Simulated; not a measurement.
# LiZr2N3 at 2 levels of theory: results, times and hardware

The system is a crystal of composition LiZr2N3. A relaxation of cell and atoms at the r²SCAN+rVV10 level (6 atoms, 12×12×4 k mesh) finished in 2.3 min, on 2 threads of an Intel Xeon at 2.5 GHz (Skylake/Cascade Lake).

Starting cell: 6 atoms, space group P-3m1, edges of 3.234, 3.234 and 7.696 Å, angles of 90°, 90° and 120°, 11.61 Å³ per atom. Relaxation of cell and atoms, computed with an electronic-structure code. Settings: plane waves to 500 eV with PAW; a 12×12×4 k mesh; no spin polarisation. r²SCAN+rVV10 took 2.3 min on 2 threads of an Intel Xeon at 2.5 GHz (Skylake/Cascade Lake). Result: relaxed volume 11.76 Å³/atom, gap 2.12 eV.

Starting cell: 6 atoms, space group P-3m1, edges of 3.469, 3.469 and 8.523 Å, angles of 90°, 90° and 120°, 14.81 Å³ per atom. Relaxation of cell and atoms, computed with an electronic-structure code. Settings: plane waves to 420 eV with PAW; a 4×4×2 k mesh; no spin polarisation. PBE took 17 s on 1 thread of an Intel Xeon Platinum 8488C (Sapphire Rapids). Result: relaxed volume 15.84 Å³/atom, gap 1.77 eV.

The r²SCAN+rVV10 run was launched with `dft run input.yaml --threads 2 --pin off --max-ram 2211MiB --backend cpu --events-out ev --progress --plain --runs-dir out`.

Times are wall-clock times, each measured once on a host shared with other jobs, which makes it rough. The program was a development build of December 2026, and later builds may differ in speed. Gaps are read on the k mesh, which can miss the band edges. Results belong to these settings; their convergence is not shown here.
